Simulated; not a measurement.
# What PBE and PBE0 cost for C15H11N3

C15H11N3 has 29 atoms, and is taken here with a charge of −1 and with spin multiplicity 2. A run at the PBE0-D4/def2-TZVP level (624 basis functions) took 16 s, on one NVIDIA H100 GPU and 2 threads of an AMD EPYC 7R13 (Zen 3). Every run below took under a minute.

Neighbour distances: C–N 1.33 to 1.35 Å, C–C 1.40 to 1.48 Å, C–H 1.10 to 1.11 Å. Single points, run with an electronic-structure code. Settings: def2-TZVP (624 functions); unrestricted; no search from other starts; density fitting. Hardware for each run: one NVIDIA H100 GPU and 2 threads of an AMD EPYC 7R13 (Zen 3).

| Method | Energy (hartree) | Wall time | Notes |
| --- | --- | --- | --- |
| PBE-D4 | −741.89343 | 17 s | started from an earlier run |
| PBE0-D4 | −741.92242 | 16 s |  |

No ratio is drawn from the two times, since the runs differ in settings. The highest filled level lies above zero in at least one run, where the extra charge is then held only by the finite basis.

The PBE0-D4 run was launched with `dft run in.yaml --threads 2 --pin off --events-out ev --progress --plain --max-ram 32768MiB --backend cuda --devices 0, --max-vram 18GiB`.

Times are wall-clock times, each measured once on a host shared with other jobs, which makes it rough. Other jobs may have used the GPU too. The program was a development build of December 2026, and later builds may differ in speed. The results hold for the settings shown, and need not be converged.
